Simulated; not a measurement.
# How long does CCSD(T) take for C6H6SSe?

C6H6SSe (SMILES C=Cc1cc[se]c1S) has 14 atoms, and is taken here as neutral and with spin multiplicity 1. A run at the CCSD(T)/def2-SVP level (164 basis functions) needed 94 s, on 2 threads of an Intel Xeon at 2.7 GHz. Every run below took under five minutes.

Neighbour distances include: C–Se 1.87 to 1.88 Å, C–S 1.77 Å, C–C 1.34 to 1.46 Å, S–H 1.36 Å. Single points, computed with an electronic-structure code. Each run used 2 threads of an Intel Xeon at 2.7 GHz.

| Method | Basis | Energy (hartree) | Correlation energy (hartree) | Wall time | Notes |
| --- | --- | --- | --- | --- | --- |
| MP2 | def2-TZVPP (360 functions) | −3029.52482 | −1.40767 | 30 s | 20 frozen orbitals |
| CCSD(T) | def2-SVP (164 functions) | −3028.68324 | −1.25681 | 94 s | 20 frozen orbitals |

No ratio is drawn from the two times, since the runs differ in settings.

Another geometry was used too. Neighbour distances include: C–Se 1.86 to 1.87 Å, C–S 1.76 Å, C–C 1.33 to 1.45 Å, S–H 1.33 Å. Single point, computed with an electronic-structure code. Settings: def2-SVP (164 functions); no search from other starts. r²SCAN-D4 took 3.6 s on 2 threads of an Intel Xeon at 2.7 GHz. Result: energy −3031.19916 hartree, HOMO–LUMO gap 3.55 eV.

The CCSD(T)/def2-SVP run was launched with `dft run input.yaml --threads 2 --pin off --max-ram 5220MiB --events-out events.jsonl --progress --plain --runs-dir runs`.

Each time is the wall time of a single run on a shared host, where other jobs can slow it. The times of the program are those of a development build of December 2026. Unless noted, its times include a search for a lower state from other starts. Results belong to these settings; their convergence is not shown here.
